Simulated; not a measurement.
# B2SiHOF at 2 levels of theory: results, times and hardware

B2SiHOF (SMILES O=B[SiH]=BF) has 6 atoms, and is taken here as neutral and with spin multiplicity 1. A run at the r²SCAN-D4/def2-SVP level (79 basis functions) needed 1.5 s, on 1 thread of an Intel Xeon 6975P-C (Granite Rapids). Every run below took under ten seconds.

Neighbour distances: B–Si 1.84 to 1.92 Å, B–F 1.30 Å, B–O 1.19 Å, Si–H 1.47 Å. Single points, computed with an electronic-structure code. Hardware for each run: 1 thread of an Intel Xeon 6975P-C (Granite Rapids).
- r²SCAN-D4 (def2-SVP, 79 functions; no search from other starts): 1.5 s; energy −514.46382 hartree, HOMO–LUMO gap 2.06 eV
- HF (STO-3G, 30 functions): 0.14 s; energy −506.78918 hartree

No ratio is drawn from the two times, since the runs differ in settings.

The r²SCAN-D4/def2-SVP run was launched with `dft run input.yaml --threads 1 --pin off --max-ram 2610MiB --events-out events.jsonl --progress --plain --runs-dir runs`.

Times are wall-clock times, each measured once on a host shared with other jobs, which makes it rough. The program was a development build of December 2026, and later builds may differ in speed. Unless noted, its times include a search for a lower state from other starts. The results hold for the settings shown, and need not be converged.
